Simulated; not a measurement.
# How long does r²SCAN take for AlSiHSO2?

AlSiHSO2 has 6 atoms, and is taken here as neutral and with spin multiplicity 1. A run at the r²SCAN-D4/def2-SVP level (87 basis functions) finished in 7.2 s, on 1 thread of an AMD EPYC (Zen 3).

Neighbour distances include: Al–S 2.22 Å, Al–Si 2.89 Å, S–O 1.71 Å, Si–O 1.62 to 1.64 Å. Single points, run with an electronic-structure code. Hardware for each run: 1 thread of an AMD EPYC (Zen 3).

| Method | Basis | Energy (hartree) | Wall time | Notes |
| --- | --- | --- | --- | --- |
| r²SCAN-D4 | def2-SVP (87 functions) | −1080.71002 | 7.2 s | no search from other starts |
| HF | STO-3G (38 functions) | −1066.16094 | 1.1 s |  |

No cost ratio is given, since the runs differ in settings.

The r²SCAN-D4/def2-SVP run was launched with `dft run input.yaml --threads 1 --pin off --max-ram 2610MiB --events-out events.jsonl --progress --plain --runs-dir runs`.

Times are wall-clock times, each measured once on a host shared with other jobs, which makes it rough. The program was a development build of December 2026, and later builds may differ in speed. Unless noted, its times include a search for a lower state from other starts. The results hold for the settings shown, and need not be converged.
